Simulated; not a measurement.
# Ti12Si24: results and run times by method

The system is a slab of composition Ti12Si24. A relaxation of the atoms at the r²SCAN level (36 atoms, 7×4×1 k mesh) finished in 23 min, on 4 threads of an Intel Xeon Platinum 8488C (Sapphire Rapids).

Starting cell: 36 atoms, edges of 5.952, 5.952 and 27.217 Å, angles of 90°, 90° and 87.9°. Relaxation of the atoms, computed with an electronic-structure code. Further output: fields on a grid. Settings: plane waves to 420 eV with PAW (an earlier set); an 8×8×1 k mesh; no spin polarisation. PBE took 6.5 min on 8 threads of an Intel Xeon Platinum 8259CL (Cascade Lake). Result: no gap.

Another structure of this composition, at the start: 36 atoms, edges of 4.760, 8.516 and 26.680 Å, angles of 90°. Relaxation of the atoms, run with an electronic-structure code. Further output: fields on a grid. Settings: plane waves to 500 eV with PAW; a 7×4×1 k mesh; no spin polarisation. r²SCAN took 23 min on 4 threads of an Intel Xeon Platinum 8488C (Sapphire Rapids). Result: no gap.

The r²SCAN run was launched with `dft run input.yaml --threads 4 --pin off --max-ram 10240MiB --backend cpu --events-out ev --progress --plain --runs-dir out`.

Each time is the wall time of a single run on a shared host, where other jobs can slow it. The program was a development build of December 2026, and later builds may differ in speed. Results belong to these settings; their convergence is not shown here.
